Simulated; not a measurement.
# Timings for TaHO: PBE, CCSDT(Q) and more

TaHO has 3 atoms, and is taken here as neutral and with spin multiplicity 5, which need not be its ground state. A run at the CCSDT(Q)/def2-TZVPP level (101 basis functions) needed 57 s, on one NVIDIA H100 GPU and 2 threads of an AMD EPYC 7R13 (Zen 3). Every run below took under a minute.

Neighbour distances: Ta–O 1.70 Å, Ta–H 1.78 Å. Single points, run with an electronic-structure code. Settings: core potential.

| Method | Basis | Energy (hartree) | Correlation energy (hartree) | Wall time | Hardware | Notes |
| --- | --- | --- | --- | --- | --- | --- |
| PBE | def2-TZVPP (101 functions) | −132.63878 | – | 6.0 s | 1 × NVIDIA H100 + 2 threads, AMD EPYC 7R13 (Zen 3) | unrestricted |
| revPBE | def2-TZVPP (101 functions) | −132.73013 | – | 17 s | 1 × NVIDIA H100 + 2 threads, AMD EPYC 7R13 (Zen 3) | unrestricted |
| r²SCAN | def2-TZVPP (101 functions) | −132.67919 | – | 5.5 s | 1 × NVIDIA H100 + 2 threads, AMD EPYC 7R13 (Zen 3) | unrestricted |
| HF | def2-TZVPP (101 functions) | −131.72850 | – | 11 s | 1 thread, AMD EPYC 7R13 (Zen 3) | unrestricted |
| B3LYP | def2-TZVPP (101 functions) | −132.69271 | – | 9.0 s | 1 × NVIDIA H100 + 2 threads, AMD EPYC 7R13 (Zen 3) | unrestricted |
| PBE0 | def2-TZVPP (101 functions) | −132.58637 | – | 3.9 s | 1 × NVIDIA H100 + 2 threads, AMD EPYC 7R13 (Zen 3) | unrestricted |
| ωB97M-V | def2-TZVPP (101 functions) | −132.55289 | – | 12 s | 1 × NVIDIA H100 + 2 threads, AMD EPYC 7R13 (Zen 3) | unrestricted |
| B2PLYP | def2-TZVPP (101 functions) | −132.44443 | – | 15 s | 1 × NVIDIA H100 + 2 threads, AMD EPYC 7R13 (Zen 3) | 5 frozen orbitals; unrestricted |
| MP2 | def2-SVP (51 functions) | −131.88919 | −0.29927 | 1.0 s | 1 thread, AMD EPYC | 5 frozen orbitals; restricted open-shell; no search from other starts |
| RPA@PBE | def2-TZVPP (101 functions) | −132.25549 | −0.59343 | 27 s | 1 × NVIDIA H100 + 2 threads, AMD EPYC 7R13 (Zen 3) | 5 frozen orbitals; unrestricted |
| CCSD(T) | def2-TZVPP (101 functions) | −132.08334 | −0.36601 | 29 s | 1 × NVIDIA H100 + 2 threads, AMD EPYC 7R13 (Zen 3) | 5 frozen orbitals; unrestricted |
| CCSD(T) | def2-QZVPP (168 functions) | −132.11134 | −0.38837 | 26 s | 1 × NVIDIA H100 + 2 threads, AMD EPYC 7R13 (Zen 3) | 5 frozen orbitals; unrestricted |
| CCSDT(Q) | def2-TZVPP (101 functions) | −132.08503 | −0.36770 | 57 s | 1 × NVIDIA H100 + 2 threads, AMD EPYC 7R13 (Zen 3) | 5 frozen orbitals; unrestricted |

No ratio to PBE/def2-TZVPP is drawn for the higher levels, because of different hardware or settings or searches for a lower state. Some correlated runs don't start from the lowest Hartree–Fock determinant. CCSDT(Q)/def2-TZVPP lies 1.69 millihartree below CCSD(T)/def2-TZVPP. The T1 diagnostic reaches 0.046, so coupled cluster is less dependable here than usual.

The CCSDT(Q)/def2-TZVPP run was launched with `dft run in.yaml --threads 2 --pin off --events-out ev --progress --plain --max-ram 24576MiB --backend cuda --devices 0, --max-vram 18GiB`.

Each time is the wall time of a single run on a shared host, where other jobs can slow it. Other jobs may have used the GPU too. The times of the program are those of a development build of December 2026. Unless noted, its times include a search for a lower state from other starts. The results hold for the settings shown, and need not be converged.
